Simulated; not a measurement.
Timings for MgAg2GeSe4: PBE and r²SCAN

The system is a crystal of composition MgAg2GeSe4. A run at the r²SCAN level (8 atoms, 6×6×6 k mesh) needed 62 s, on 2 threads of an Arm Neoverse V2.

Cell: 8 atoms, space group I-4, edges of 7.116 Å, angles of 129.9°, 129.9° and 73.5°, 25.85 Å³ per atom. Single points with forces, stress and bands on a path, run with an electronic-structure code. Settings: a 6×6×6 k mesh; no spin polarisation. Each run used 2 threads of an Arm Neoverse V2.

Method  Basis        Gap (eV)  Pressure (GPa)  Largest force (eV/Å)  Wall time
PBE     PAW, 420 eV  0.58      1.6             0.258                 31 s
r²SCAN  PAW, 500 eV  1.00      0.0             0.003                 62 s

No cost ratio is given, since the runs differ in settings.

Starting cell: 8 atoms, space group I-4, edges of 7.111 Å, angles of 130.8°, 130.8° and 72.2°, 25.22 Å³ per atom. Relaxation of cell and atoms, computed with an electronic-structure code. Further output: fields on a grid. Settings: plane waves to 500 eV with PAW; a 6×6×6 k mesh; no spin polarisation. r²SCAN+rVV10 took 2.6 min on 4 threads of an Arm Neoverse V2. Result: relaxed volume 25.44 Å³/atom, gap 0.99 eV.

The r²SCAN run was launched with:
    dft run input.yaml --threads 2 --pin off --max-ram 3686MiB --backend cpu --events-out ev --progress --plain --runs-dir out

Times are wall-clock times, each measured once on a host shared with other jobs, which makes it rough. The program was a development build of December 2026, and later builds may differ in speed. Gaps are read on the k mesh, which can miss the band edges. Results belong to these settings; their convergence is not shown here.
